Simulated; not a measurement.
# The cost of calculations on InSi17N23

The system is a supercell of composition InSi17N23 with a charge of −1 per cell. A run at the HSE06 level (41 atoms, 1×1×1 shifted k mesh) needed 46 s, on one NVIDIA H100 GPU and 2 threads of an AMD EPYC 7R13 (Zen 3). Every run below took under a minute.

Cell: 41 atoms, edges of 7.625, 7.625 and 8.731 Å, angles of 90°, 90° and 120°, 10.72 Å³ per atom. Single point with forces, populations, fields on a grid and analysis of states, computed with an electronic-structure code. Settings: plane waves to 420 eV with PAW; a 1×1×1 shifted k mesh; spin-polarised; symmetry off. HSE06 took 46 s on one NVIDIA H100 GPU and 2 threads of an AMD EPYC 7R13 (Zen 3). Result: gap 1.76 eV, largest force 0.288 eV/Å, net moment 1.00 μB.

At one k point in this cell, the results of HSE06 may be off.

Starting cell: 41 atoms, edges of 7.625, 7.625 and 8.731 Å, angles of 90°, 90° and 120°, 10.72 Å³ per atom. Its atoms' positions may differ from those above. Relaxation of the atoms, computed with an electronic-structure code. Further output: populations. Settings: plane waves to 420 eV with PAW; a 1×1×1 shifted k mesh; spin-polarised; symmetry off. PBEsol took 36 s on one NVIDIA H100 GPU and 2 threads of an AMD EPYC 7R13 (Zen 3). Result: gap 0.63 eV, net moment 1.00 μB.

The HSE06 run was launched with `dft run in.yaml --threads 2 --pin off --max-ram 20900MiB --runs-dir r --events-out ev --progress --plain --backend cuda --devices 0, --max-vram 18GiB`.

Each time is the wall time of a single run on a shared host, where other jobs can slow it. Other jobs may have used the GPU too. The times of the program are those of a development build of December 2026. With spin, its times can include a search for a lower state. Gaps lie between the cell's highest filled and lowest empty level on the k mesh. The 1×1×1 mesh is coarse, and a denser one would cost more. The results hold for the settings shown, and need not be converged.
